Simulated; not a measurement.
InGa15N16: results and run times by method

The system is a supercell of composition InGa15N16. A run at the HSE06 level (32 atoms, 1×1×1 shifted k mesh) took 44 s, on 8 threads of an Arm Neoverse V1, building on an earlier run. Every run below took under a minute.

Cell: 32 atoms, edges of 6.437, 6.437 and 10.487 Å, angles of 90°, 90° and 120°, 11.76 Å³ per atom. Single points with forces, run with an electronic-structure code. Settings: a 1×1×1 shifted k mesh; no spin polarisation. Hardware for each run: 8 threads of an Arm Neoverse V1.

Method  Basis                         Gap (eV)  Largest force (eV/Å)  Wall time  Notes
PBE     PAW (an earlier set), 550 eV  4.37      0.024                 4.7 s
r²SCAN  PAW (an earlier set), 500 eV  4.86      0.091                 5.6 s
HSE06   PAW (an earlier set), 420 eV  5.83      0.113                 44 s       started from an earlier run; also populations and analysis of states

No ratio to PBE is drawn for r²SCAN or HSE06, since the runs differ in settings. At one k point in this cell, the results of HSE06 may be off.

The HSE06 run was launched with:
    dft run input.yaml --threads 8 --pin off --max-ram 19783MiB --backend cpu --events-out ev --progress --plain --runs-dir out

Each time is the wall time of a single run on a shared host, where other jobs can slow it. The times of the program are those of a development build of December 2026. Gaps lie between the cell's highest filled and lowest empty level on the k mesh. The 1×1×1 mesh is coarse, and a denser one would cost more. Results belong to these settings; their convergence is not shown here.
